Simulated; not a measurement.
# What HF and r²SCAN cost for C6H4ClN

C6H4ClN (SMILES Clc1cc2c(cn1)C2) has 12 atoms, and is taken here as neutral and with spin multiplicity 1. A run at the r²SCAN-D4/def2-SVP level (136 basis functions) took 2.6 s, on 4 threads of an Arm Neoverse V1. Every run below took under ten seconds.

Neighbour distances: C–Cl 1.72 Å, C–N 1.30 to 1.35 Å, C–C 1.35 to 1.49 Å, C–H 1.08 Å. Single points, run with an electronic-structure code. Each run used 4 threads of an Arm Neoverse V1.

| Method | Basis | Energy (hartree) | Wall time | Notes |
| --- | --- | --- | --- | --- |
| r²SCAN-D4 | def2-SVP (136 functions) | −745.34976 | 2.6 s | no search from other starts |
| HF | STO-3G (48 functions) | −734.92406 | 0.24 s |  |

No cost ratio is given, since the runs differ in settings.

The r²SCAN-D4/def2-SVP run was launched with `dft run input.yaml --threads 4 --pin off --max-ram 7830MiB --events-out events.jsonl --progress --plain --runs-dir runs`.

Each time is the wall time of a single run on a shared host, where other jobs can slow it. The times of the program are those of a development build of December 2026. Unless noted, its times include a search for a lower state from other starts. The results hold for the settings shown, and need not be converged.
